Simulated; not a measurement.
Timings for AlBSiHO: HF and r²SCAN

AlBSiHO (SMILES O=B[Si][AlH]) has 5 atoms, and is taken here as neutral and with spin multiplicity 2. A run at the r²SCAN-D4/def2-SVP level (69 basis functions) took 3.0 s, on 1 thread of an Intel Xeon at 2.7 GHz. Every run below took under ten seconds.

Neighbour distances: Al–Si 2.33 Å, B–Si 1.96 Å, B–O 1.20 Å, Al–H 1.65 Å. Single points, computed with an electronic-structure code. Settings: unrestricted. Hardware for each run: 1 thread of an Intel Xeon at 2.7 GHz.

Method     Basis                    Energy (hartree)  Wall time  Notes
r²SCAN-D4  def2-SVP (69 functions)  −632.22023        3.0 s      no search from other starts
HF         STO-3G (29 functions)    −623.34539        0.55 s

No cost ratio is given, since the runs differ in settings.

The r²SCAN-D4/def2-SVP run was launched with:
    dft run input.yaml --threads 1 --pin off --max-ram 2610MiB --events-out events.jsonl --progress --plain --runs-dir runs

Times are wall-clock times, each measured once on a shared host, where other jobs can slow it. The program was a development build of December 2026, and later builds may differ in speed. Unless noted, its times include a search for a lower state from other starts. Results belong to these settings; their convergence is not shown here.
